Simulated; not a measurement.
# What PBE and PBE0 cost for K6

K6 has 6 atoms, and is taken here as neutral and with spin multiplicity 3, which need not be its ground state. A run at the PBE0/def2-TZVP level (198 basis functions) finished in 77 s, on 4 threads of an Arm Neoverse V1. Every run below took under five minutes.

Neighbour distances: K–K 4.37 to 4.57 Å. Single points, computed with an electronic-structure code. Settings: def2-TZVP (198 functions); unrestricted; no search from other starts. Each run used 4 threads of an Arm Neoverse V1.
- PBE (started from an earlier run): 39 s; energy −3598.22957 hartree
- r²SCAN (started from an earlier run): 99 s; energy −3599.29861 hartree
- PBE0: 77 s; energy −3598.50956 hartree

No ratio to PBE is drawn for r²SCAN or PBE0, because of different settings or a start from an earlier run. ⟨S²⟩ of the unrestricted determinant reaches 2.52, against 2.00 for a pure spin state.

The PBE0 run was launched with `dft run in.yaml --threads 4 --pin off --events-out ev --progress --plain --max-ram 3916MiB`.

Times are wall-clock times, each measured once on a host shared with other jobs, which makes it rough. The program was a development build of December 2026, and later builds may differ in speed. Results belong to these settings; their convergence is not shown here.
